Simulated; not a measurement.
# What HF and r²SCAN cost for CH5GeK

CH5GeK has 8 atoms, and is taken here as neutral and with spin multiplicity 1. A run at the r²SCAN-D4/def2-SVP level (95 basis functions) took 1.9 s, on 2 threads of an Intel Xeon at 2.7 GHz.

Neighbour distances: Ge–C 2.02 Å, Ge–H 1.62 Å, K–H 1.79 Å, C–H 1.09 Å. No bond of normal length joins CH4Ge and KH, which come within 3.30 Å. Single points, run with an electronic-structure code. Hardware for each run: 2 threads of an Intel Xeon at 2.7 GHz.
- r²SCAN-D4 (def2-SVP, 95 functions; no search from other starts): 1.9 s; energy −2717.47301 hartree
- HF (STO-3G, 41 functions): 0.24 s; energy −2684.97244 hartree

No cost ratio is given, since the runs differ in settings.

The r²SCAN-D4/def2-SVP run was launched with `dft run input.yaml --threads 2 --pin off --max-ram 4350MiB --events-out events.jsonl --progress --plain --runs-dir runs`.

Each time is the wall time of a single run on a shared host, where other jobs can slow it. The program was a development build of December 2026, and later builds may differ in speed. Unless noted, its times include a search for a lower state from other starts. Results belong to these settings; their convergence is not shown here.
